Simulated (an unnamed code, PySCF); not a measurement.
What LDA and CCSD(T) cost for C2H6OSSi

C2H6OSSi (SMILES CC(=S)[SiH2]O) has 11 atoms, and is taken here as neutral and with spin multiplicity 1. A run at the CCSD(T)/def2-TZVPP level (261 basis functions) finished in 48 s in the unnamed code, on 4 threads of an Intel Xeon 6975P-C (Granite Rapids).

Neighbour distances include: C–S 1.62 Å, Si–O 1.63 Å, Si–C 1.90 Å, C–C 1.49 Å. Single points, computed with the unnamed code. Each run used 4 threads of an Intel Xeon 6975P-C (Granite Rapids).

Method     Basis                       Energy (hartree)  Correlation energy (hartree)  HOMO–LUMO gap (eV)  Dipole (D)  Wall time  Notes
LDA        def2-TZVPP (261 functions)  −839.03047        –                             2.00                –           1.0 s
BLYP-D4    def2-TZVPP (261 functions)  −842.81018        –                             2.04                –           1.6 s
B97M-V     def2-TZVPP (261 functions)  −842.65063        –                             2.44                –           6.0 s
r²SCAN-D4  def2-TZVPP (261 functions)  −842.71022        –                             2.32                2.34        3.0 s      also forces
HSE06-D4   def2-TZVPP (261 functions)  −842.39114        –                             3.32                –           3.0 s
PBE0-D4    def2-TZVPP (261 functions)  −842.41366        –                             4.10                –           2.3 s
ωB97X-V    def2-TZVPP (261 functions)  −842.68965        –                             8.63                –           5.5 s
PBE-QIDH   def2-TZVPP (261 functions)  −842.21442        –                             –                   –           4.9 s      13 frozen orbitals
MP2        def2-QZVPP (491 functions)  −841.63386        −0.93367                      –                   –           21 s       13 frozen orbitals
RPA@PBE    def2-TZVPP (261 functions)  −842.04708        −1.43978                      –                   –           4.8 s      13 frozen orbitals
CCSD(T)    def2-TZVPP (261 functions)  −841.62692        −0.95445                      –                   –           48 s       13 frozen orbitals

With matching settings and hardware, PBE-QIDH/def2-TZVPP took about 4.9 times as long as LDA/def2-TZVPP, RPA@PBE/def2-TZVPP about 4.8 times and CCSD(T)/def2-TZVPP about 48 times. No ratio to LDA/def2-TZVPP is drawn for r²SCAN-D4/def2-TZVPP or MP2/def2-QZVPP, since the runs differ in settings.

Another geometry was used too. Neighbour distances include: C–S 1.63 Å, Si–O 1.65 Å, Si–C 1.91 Å, C–C 1.49 Å. NMR calculations, run with PySCF 2.14.0 (with in-house routines). Settings: density fitting. Each run used 1 thread of an Arm Neoverse N1.

Method  Basis                     Mean C shielding (ppm)  Mean H shielding (ppm)  HOMO–LUMO gap (eV)  Notes
KT3     pcSseg-2 (278 functions)  6.6                     27.49                   2.13
PBE0    pcSseg-1 (129 functions)  −4.8                    27.23                   4.23                continuum solvent, methanol

Times are wall-clock times, each measured once on a shared host, where other jobs can slow it. The times of the unnamed code are those of a development build of December 2026. Unless noted, its times include a search for a lower state from other starts. Results belong to these settings; their convergence is not shown here.
